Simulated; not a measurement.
# How long does r²SCAN take for BaZn3Se4?

The system is a crystal of composition BaZn3Se4. A run at the r²SCAN level (8 atoms, 6×6×6 k mesh) took 33 s, on 2 threads of an Arm Neoverse V1. Every run below took under a minute.

Cell: 8 atoms, space group I4/mmm, edges of 6.832 Å, angles of 127.2°, 127.2° and 78°, 24.52 Å³ per atom. Single points with forces and stress, run with an electronic-structure code. Settings: a 6×6×6 k mesh; no spin polarisation. Each one ran with 2 threads of an Arm Neoverse V1.

| Method | Basis | Gap (eV) | Pressure (GPa) | Largest force (eV/Å) | Wall time | Notes |
| --- | --- | --- | --- | --- | --- | --- |
| PBE | PAW, 420 eV | none | 1.3 | 0.120 | 22 s | also bands on a path |
| r²SCAN | PAW, 500 eV | none | 0.0 | 0.000 | 33 s |  |

No ratio is drawn from the two times, since the runs differ in settings.

The r²SCAN run was launched with `dft run input.yaml --threads 2 --pin off --max-ram 3686MiB --backend cpu --events-out ev --progress --plain --runs-dir out`.

Each time is the wall time of a single run on a host shared with other jobs, which makes it rough. The program was a development build of December 2026, and later builds may differ in speed. The results hold for the settings shown, and need not be converged.
